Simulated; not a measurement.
# How long does HSE06 take for In5Al3N8?

The system is a periodic cell of composition In5Al3N8. A run at the HSE06 level (96 atoms, 1×1×1 shifted k mesh) finished in 32 s, on one NVIDIA GB200 GPU and 8 threads of an Arm Neoverse V2.

Cell: 96 atoms, space group P1, edges of 10.099, 11.667 and 10.925 Å, angles of 90°, 13.41 Å³ per atom. Single point with forces, populations and analysis of states, computed with an electronic-structure code. Settings: plane waves to 420 eV with PAW; a 1×1×1 shifted k mesh; no spin polarisation; symmetry off. HSE06 took 32 s on one NVIDIA GB200 GPU and 8 threads of an Arm Neoverse V2. Result: gap 2.96 eV, largest force 0.177 eV/Å.

Starting cell: 96 atoms, space group P1, edges of 10.128, 11.695 and 10.873 Å, angles of 90°, 13.42 Å³ per atom. Relaxation of the atoms and part of the cell, computed with an electronic-structure code. Further output: populations. Settings: plane waves to 420 eV with PAW; a 1×1×1 shifted k mesh; no spin polarisation; symmetry off. PBEsol took 7.1 s on one NVIDIA GB200 GPU and 8 threads of an Arm Neoverse V2. Result: relaxed volume 13.41 Å³/atom, gap 1.87 eV.

The HSE06 run was launched with `dft run in.yaml --threads 8 --pin off --max-ram 118750MiB --runs-dir r --events-out ev --progress --plain --backend cuda --devices 0, --max-vram 170GiB`.

Times are wall-clock times, each measured once on a shared host, where other jobs can slow it. Other jobs may have used the GPU too. The times of the program are those of a development build of December 2026. Gaps are read on the k mesh, which can miss the band edges. Results belong to these settings; their convergence is not shown here.
